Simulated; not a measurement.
GeSi2H3OF at 2 levels of theory: results, times and hardware

GeSi2H3OF (SMILES [F][Ge]1=[O+][SiH-][SiH2]1) has 8 atoms, and is taken here as neutral and with spin multiplicity 1. A run at the r²SCAN-D4/def2-SVP level (111 basis functions) needed 2.2 s, on 2 threads of an Arm Neoverse V1.

Neighbour distances include: Ge–Si 2.67 Å, Ge–F 1.87 Å, Ge–O 2.07 Å, Si–Si 2.34 Å. Single points, run with an electronic-structure code. Each run used 2 threads of an Arm Neoverse V1.

Method     Basis                     Energy (hartree)  Wall time  Notes
r²SCAN-D4  def2-SVP (111 functions)  −2832.17026       2.2 s      no search from other starts
HF         STO-3G (49 functions)     −2796.51358       0.30 s

No cost ratio is given, since the runs differ in settings.

The r²SCAN-D4/def2-SVP run was launched with:
    dft run input.yaml --threads 2 --pin off --max-ram 4350MiB --events-out events.jsonl --progress --plain --runs-dir runs

Times are wall-clock times, each measured once on a host shared with other jobs, which makes it rough. The times of the program are those of a development build of December 2026. Unless noted, its times include a search for a lower state from other starts. The results hold for the settings shown, and need not be converged.
